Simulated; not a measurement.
# What HF and PBE0 cost for GeH3O2Cl3

GeH3O2Cl3 has 9 atoms, and is taken here as neutral and with spin multiplicity 1. A geometry optimisation at the PBE0/def2-SVP level (129 basis functions) needed 20 s, on 4 threads of an Arm Neoverse V1.

Neighbour distances at the start: Ge–Cl 2.11 to 2.20 Å, Ge–O 1.75 Å, O–H 0.96 to 0.98 Å. No bond of normal length joins GeHOCl3 and H2O, which come within 2.57 Å. Geometry optimisation, computed with an electronic-structure code. Settings: def2-SVP (129 functions). PBE0 took 20 s on 4 threads of an Arm Neoverse V1. Result: energy −3608.32435 hartree, dipole 2.76 D.

Neighbour distances at the start: Ge–Cl 2.12 to 2.20 Å, Ge–O 1.72 Å, O–H 0.95 to 0.97 Å. No bond of normal length joins GeHOCl3 and H2O, which come within 2.01 Å. Geometry optimisation, run with an electronic-structure code. Settings: def2-SVP (129 functions). HF took 23 s on 4 threads of an Arm Neoverse V1. Result: energy −3604.69232 hartree, dipole 3.78 D.

The PBE0 run was launched with `dft run input.yaml --threads 4 --pin off --max-ram 5120MiB --backend cpu --events-out ev --progress --plain --runs-dir out`.

Times are wall-clock times, each measured once on a shared host, where other jobs can slow it. The times of the program are those of a development build of December 2026. Unless noted, its times include a search for a lower state from other starts. Results belong to these settings; their convergence is not shown here.
